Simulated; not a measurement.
# What r²SCAN and CCSD(T) cost for AlSi3H2

AlSi3H2 (SMILES [AlH2-]1[Si]2=[Si][Si+]12) has 6 atoms, and is taken here as neutral and with spin multiplicity 2. A run at the CCSD(T)/def2-SVP level (82 basis functions) finished in 35 s, on 1 thread of an Arm Neoverse N1.

Neighbour distances: Si–Si 2.24 to 2.32 Å, Al–Si 2.52 to 2.56 Å, Al–H 1.59 Å. Single points, computed with an electronic-structure code. Settings: unrestricted. Each one ran with 1 thread of an Arm Neoverse N1.

| Method | Basis | Energy (hartree) | Correlation energy (hartree) | Dipole (D) | Wall time | Notes |
| --- | --- | --- | --- | --- | --- | --- |
| PBE0 | def2-TZVPD (190 functions) | −1111.57432 | – | 0.53 | 2.0 min | also forces |
| MP2 | def2-TZVPP (196 functions) | −1110.19556 | −0.39478 | – | 2.0 min | 20 frozen orbitals |
| CCSD(T) | def2-SVP (82 functions) | −1109.80020 | −0.38488 | – | 35 s | 20 frozen orbitals |

No ratio to PBE0/def2-TZVPD is drawn for MP2/def2-TZVPP or CCSD(T)/def2-SVP, since the runs differ in settings.

Another geometry was used too. Neighbour distances: Si–Si 2.28 to 2.56 Å, Al–Si 2.45 to 2.46 Å, Al–H 1.60 Å. Single point, run with an electronic-structure code. Settings: def2-SVP (82 functions); unrestricted; no search from other starts. r²SCAN-D4 took 3.3 s on 1 thread of an Intel Xeon 6975P-C (Granite Rapids). Result: energy −1111.55219 hartree.

The CCSD(T)/def2-SVP run was launched with `dft run input.yaml --threads 1 --pin off --max-ram 2610MiB --events-out events.jsonl --progress --plain --runs-dir runs`.

Each time is the wall time of a single run on a host shared with other jobs, which makes it rough. The times of the program are those of a development build of December 2026. Unless noted, its times include a search for a lower state from other starts. The results hold for the settings shown, and need not be converged.
